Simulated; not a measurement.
# Timings for Mo2Hg2O7: PBE and r²SCAN

The system is a periodic cell of composition Mo2Hg2O7. A run at the r²SCAN level (22 atoms, 4×6×2 k mesh) needed 6.6 min, on 1 thread of an Arm Neoverse N1. Every run below took under ten minutes.

Cell: 22 atoms, space group P2/c, edges of 6.033, 3.973 and 14.449 Å, angles of 90°, 104.6° and 90°, 15.23 Å³ per atom. Single points with forces, stress, populations, fields on a grid and field gradients, computed with an electronic-structure code. Settings: a 4×6×2 k mesh; no spin polarisation. Each one ran with 1 thread of an Arm Neoverse N1.
- PBE (plane waves to 420 eV with PAW): 3.3 min; gap 2.28 eV, pressure 4.5 GPa, largest force 0.688 eV/Å
- r²SCAN (plane waves to 500 eV with PAW): 6.6 min; gap 2.52 eV, pressure 0.1 GPa, largest force 0.172 eV/Å

No cost ratio is given, since the runs differ in settings.

The r²SCAN run was launched with `dft run input.yaml --threads 1 --pin off --max-ram 3072MiB --backend cpu --events-out ev --progress --plain --runs-dir out`.

Each time is the wall time of a single run on a host shared with other jobs, which makes it rough. The program was a development build of December 2026, and later builds may differ in speed. Gaps are read on the k mesh, which can miss the band edges. The results hold for the settings shown, and need not be converged.
